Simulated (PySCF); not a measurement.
# Timings for C5H10N2Si: B97-D and PBE0

C5H10N2Si (SMILES CN[SiH2]n1cccc1) has 18 atoms, and is taken here as neutral and with spin multiplicity 1. An NMR calculation at the PBE0/pcSseg-1 level (193 basis functions) needed 44 s in PySCF, on 1 thread of an AMD EPYC 7B13 (Zen 3). Every run below took under a minute.

Neighbour distances include: Si–N 1.71 to 1.75 Å, C–N 1.37 to 1.44 Å, C–C 1.36 to 1.42 Å, Si–H 1.47 Å. NMR calculations with field gradients, run with PySCF 2.14.0 (with in-house routines). Settings: pcSseg-1 (193 functions); density fitting. Each one ran with 1 thread of an AMD EPYC 7B13 (Zen 3).

| Method | Mean C shielding (ppm) | Mean H shielding (ppm) | HOMO–LUMO gap (eV) | Wall time | Notes |
| --- | --- | --- | --- | --- | --- |
| B97-D | 83.2 | 27.21 | 4.80 | 46 s | also a triplet excitation |
| PBE0 | 83.8 | 27.04 | 6.62 | 44 s |  |

No ratio is drawn from the two times, since the runs differ in settings.

Times are wall-clock times, each measured once on a shared host, where other jobs can slow it. The results hold for the settings shown, and need not be converged.
